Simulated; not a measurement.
The cost of calculations on AlSiH7SO

AlSiH7SO (SMILES O[SiH2][SH+][AlH3-]) has 11 atoms, and is taken here as neutral and with spin multiplicity 1. A run at the r²SCAN-D4/def2-SVP level (103 basis functions) needed 2.1 s, on 2 threads of an Arm Neoverse V1.

Neighbour distances include: Si–S 2.22 Å, Al–S 2.41 Å, Si–O 1.60 Å, S–H 1.33 Å. Single points, computed with an electronic-structure code. Hardware for each run: 2 threads of an Arm Neoverse V1.

Method     Basis                     Energy (hartree)  Wall time  Notes
r²SCAN-D4  def2-SVP (103 functions)  −1009.11811       2.1 s      no search from other starts
HF         STO-3G (39 functions)     −995.71345        0.16 s

No cost ratio is given, since the runs differ in settings.

The r²SCAN-D4/def2-SVP run was launched with:
    dft run input.yaml --threads 2 --pin off --max-ram 4350MiB --events-out events.jsonl --progress --plain --runs-dir runs

Each time is the wall time of a single run on a shared host, where other jobs can slow it. The program was a development build of December 2026, and later builds may differ in speed. Unless noted, its times include a search for a lower state from other starts. Results belong to these settings; their convergence is not shown here.
